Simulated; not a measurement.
# Zn63S63Cl at 3 levels of theory: results, times and hardware

The system is a supercell of composition Zn63S63Cl. A run at the HSE06 level (127 atoms, 1×1×1 shifted k mesh) finished in 9.9 min, on one NVIDIA H100 GPU and 4 threads of an AMD EPYC 7R13 (Zen 3), building on an earlier run.

Cell: 127 atoms, edges of 15.397 Å, angles of 60°, 20.32 Å³ per atom. Single points with forces, computed with an electronic-structure code. Settings: a 1×1×1 shifted k mesh; spin-polarised; total moment held. Hardware for each run: one NVIDIA H100 GPU and 4 threads of an AMD EPYC 7R13 (Zen 3).
- PBE (plane waves to 420 eV with PAW (an earlier set); started from an earlier run): 6.5 s; no gap, largest force 0.016 eV/Å, net moment 1.00 μB
- r²SCAN (plane waves to 500 eV with PAW (an earlier set)): 27 s; no gap, largest force 0.135 eV/Å, net moment 1.00 μB
- HSE06 (plane waves to 420 eV with PAW (an earlier set); started from an earlier run; also populations, field gradients and analysis of states): 9.9 min; largest force 0.179 eV/Å

No ratio to PBE is drawn for r²SCAN or HSE06, since the runs differ in settings. At one k point in this cell, the results of HSE06 may be off.

Each time is the wall time of a single run on a shared host, where other jobs can slow it. Other jobs may have used the GPU too. The program was a development build of December 2026, and later builds may differ in speed. With spin, its times can include a search for a lower state. The 1×1×1 mesh is coarse, and a denser one would cost more. The results hold for the settings shown, and need not be converged.
